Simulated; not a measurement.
Timings for C3H6O2: r²SCAN and PBE0

C3H6O2 (SMILES C=C(O)OC) has 11 atoms, and is taken here as neutral and with spin multiplicity 3, which need not be its ground state. A run at the PBE0/def2-TZVPD level (245 basis functions) finished in 51 s, on 2 threads of an AMD EPYC (Zen 3).

Neighbour distances: C–O 1.35 to 1.41 Å, C–C 1.34 Å, O–H 0.97 Å, C–H 1.09 to 1.10 Å. Single point, run with an electronic-structure code. Settings: def2-TZVPD (245 functions); unrestricted. PBE0 took 51 s on 2 threads of an AMD EPYC (Zen 3). Result: energy −267.98678 hartree.

Another geometry was used too. Neighbour distances: C–O 1.35 to 1.41 Å, C–C 1.33 Å, O–H 0.97 Å, C–H 1.07 to 1.09 Å. Single point, computed with an electronic-structure code. Settings: def2-SVP (100 functions); unrestricted; no search from other starts. r²SCAN-D4 took 6.6 s on 2 threads of an AMD EPYC (Zen 3). Result: energy −267.82326 hartree.

The PBE0/def2-TZVPD run was launched with:
    dft run input.yaml --threads 2 --pin off --max-ram 5220MiB --events-out events.jsonl --progress --plain --runs-dir runs

Each time is the wall time of a single run on a shared host, where other jobs can slow it. The times of the program are those of a development build of December 2026. Unless noted, its times include a search for a lower state from other starts. The results hold for the settings shown, and need not be converged.
